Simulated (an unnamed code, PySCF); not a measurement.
# Timings for C2H3Cl3O2Si: LDA, CCSD(T) and more

C2H3Cl3O2Si (SMILES CC(=O)O[Si](Cl)(Cl)Cl) has 11 atoms, and is taken here as neutral and with spin multiplicity 1. A run at the CCSD(T)/def2-SVP level (143 basis functions) finished in 28 s in the unnamed code, on 4 threads of an Arm Neoverse V1.

Neighbour distances include: Si–Cl 2.02 Å, Si–O 1.65 Å, C–O 1.19 to 1.36 Å, C–C 1.49 Å. Single points, run with the unnamed code. Each run used 4 threads of an Arm Neoverse V1.

| Method | Basis | Energy (hartree) | Correlation energy (hartree) | HOMO–LUMO gap (eV) | Dipole (D) | Wall time | Notes |
| --- | --- | --- | --- | --- | --- | --- | --- |
| LDA | def2-TZVPP (334 functions) | −1891.55541 | – | 5.18 | – | 3.0 s |  |
| revPBE-D4 | def2-TZVPP (334 functions) | −1898.58301 | – | 5.27 | – | 4.7 s |  |
| B97M-V | def2-TZVPP (334 functions) | −1898.46941 | – | 6.16 | – | 22 s |  |
| r²SCAN-D4 | def2-TZVPP (334 functions) | −1898.71336 | – | 5.88 | 2.49 | 11 s | also forces |
| BHLYP-D4 | def2-TZVPP (334 functions) | −1898.83576 | – | 10.97 | – | 11 s |  |
| HSE06-D4 | def2-TZVPP (334 functions) | −1898.08298 | – | 7.28 | – | 11 s |  |
| PBE0-D4 | def2-TZVPP (334 functions) | −1898.12388 | – | 8.08 | – | 11 s |  |
| B2PLYP | def2-TZVPP (334 functions) | −1898.26744 | – | – | – | 16 s | 24 frozen orbitals |
| MP2 | def2-TZVPP (334 functions) | −1896.48107 | −1.45725 | – | – | 11 s | 24 frozen orbitals |
| RPA@PBE | def2-TZVPP (334 functions) | −1897.23300 | −2.30959 | – | – | 13 s | 24 frozen orbitals |
| CCSD(T) | def2-SVP (143 functions) | −1895.36259 | −1.19696 | – | – | 28 s | 24 frozen orbitals |

At the same numerical settings on the same kind of machine, B2PLYP/def2-TZVPP took about 5.2 times as long as LDA/def2-TZVPP, MP2/def2-TZVPP about 3.7 times and RPA@PBE/def2-TZVPP about 4.4 times. No ratio to LDA/def2-TZVPP is drawn for r²SCAN-D4/def2-TZVPP or CCSD(T)/def2-SVP, since the runs differ in settings.

Another geometry was used too. Neighbour distances include: Si–Cl 2.03 Å, Si–O 1.67 Å, C–O 1.20 to 1.36 Å, C–C 1.49 Å. NMR calculations, computed with PySCF 2.14.0 (with in-house routines). Settings: pcSseg-1 (179 functions); density fitting. Each run used 1 thread of an AMD EPYC.

| Method | Mean C shielding (ppm) | Mean H shielding (ppm) | HOMO–LUMO gap (eV) | Notes |
| --- | --- | --- | --- | --- |
| KT2 | 91.9 | 29.17 | 5.49 |  |
| PBE0 | 86.8 | 29.19 | 8.09 | also field gradients and fields on a grid |

The CCSD(T)/def2-SVP run was launched with `dft run in.yaml --threads 4 --pin off --events-out ev --progress --plain --max-ram 11315MiB`.

Times are wall-clock times, each measured once on a shared host, where other jobs can slow it. The unnamed code was a development build of December 2026, and later builds may differ in speed. Unless noted, its times include a search for a lower state from other starts. Results belong to these settings; their convergence is not shown here.
